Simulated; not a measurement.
Timings for C10H8: LDA, CCSD(T) and more

C10H8 (SMILES c1ccc2cccc-2cc1) has 18 atoms, and is taken here as neutral and with spin multiplicity 1. A run at the CCSD(T)/def2-TZVPP level (422 basis functions) finished in 31 s, on one NVIDIA H100 GPU and 2 threads of an AMD EPYC 7R13 (Zen 3). Every run below took under a minute.

Neighbour distances: C–C 1.38 to 1.49 Å, C–H 1.08 to 1.09 Å. Single points, computed with an electronic-structure code.

Method      Basis                       Energy (hartree)  Correlation energy (hartree)  HOMO–LUMO gap (eV)  Wall time  Hardware                                            Notes
LDA         def2-TZVPP (422 functions)  −382.42508        –                             2.09                3.5 s      1 × NVIDIA H100 + 2 threads, AMD EPYC 7R13 (Zen 3)
BLYP-D4     def2-TZVPP (422 functions)  −385.85896        –                             2.10                4.3 s      1 × NVIDIA H100 + 2 threads, AMD EPYC 7R13 (Zen 3)
B97M-V      def2-TZVPP (422 functions)  −386.00804        –                             2.35                4.1 s      1 × NVIDIA H100 + 2 threads, AMD EPYC 7R13 (Zen 3)
r²SCAN-D4   def2-TZVPP (422 functions)  −385.75709        –                             –                   3.7 s      8 threads, Intel Xeon 6975P-C (Granite Rapids)
HSE06-D4    def2-TZVPP (422 functions)  −385.50329        –                             2.90                4.7 s      1 × NVIDIA H100 + 2 threads, AMD EPYC 7R13 (Zen 3)
PBE0-D4     def2-TZVPP (422 functions)  −385.52569        –                             3.64                2.7 s      1 × NVIDIA H100 + 2 threads, AMD EPYC 7R13 (Zen 3)
r²SCAN0-D4  def2-TZVPP (422 functions)  −385.71074        –                             3.76                3.6 s      1 × NVIDIA H100 + 2 threads, AMD EPYC 7R13 (Zen 3)
PBE-QIDH    def2-TZVPP (422 functions)  −385.43837        –                             –                   3.7 s      1 × NVIDIA H100 + 2 threads, AMD EPYC 7R13 (Zen 3)  10 frozen orbitals
MP2         def2-QZVPP (810 functions)  −385.10969        −1.67601                      –                   10 s       1 × NVIDIA H100 + 2 threads, AMD EPYC 7R13 (Zen 3)  10 frozen orbitals
RPA@PBE     def2-TZVPP (422 functions)  −385.80936        −2.47698                      –                   4.8 s      1 × NVIDIA H100 + 2 threads, AMD EPYC 7R13 (Zen 3)  10 frozen orbitals
CCSD(T)     def2-TZVPP (422 functions)  −385.10741        −1.68945                      –                   31 s       1 × NVIDIA H100 + 2 threads, AMD EPYC 7R13 (Zen 3)  10 frozen orbitals

No ratio to LDA/def2-TZVPP is drawn for the higher levels, because of different hardware or settings or a GPU on a shared host.

The CCSD(T)/def2-TZVPP run was launched with:
    dft run in.yaml --threads 2 --pin off --events-out ev --progress --plain --max-ram 22528MiB --backend cuda --devices 0, --max-vram 18GiB

Times are wall-clock times, each measured once on a shared host, where other jobs can slow it. Other jobs may have used the GPU too. The program was a development build of December 2026, and later builds may differ in speed. Unless noted, its times include a search for a lower state from other starts. Results belong to these settings; their convergence is not shown here.
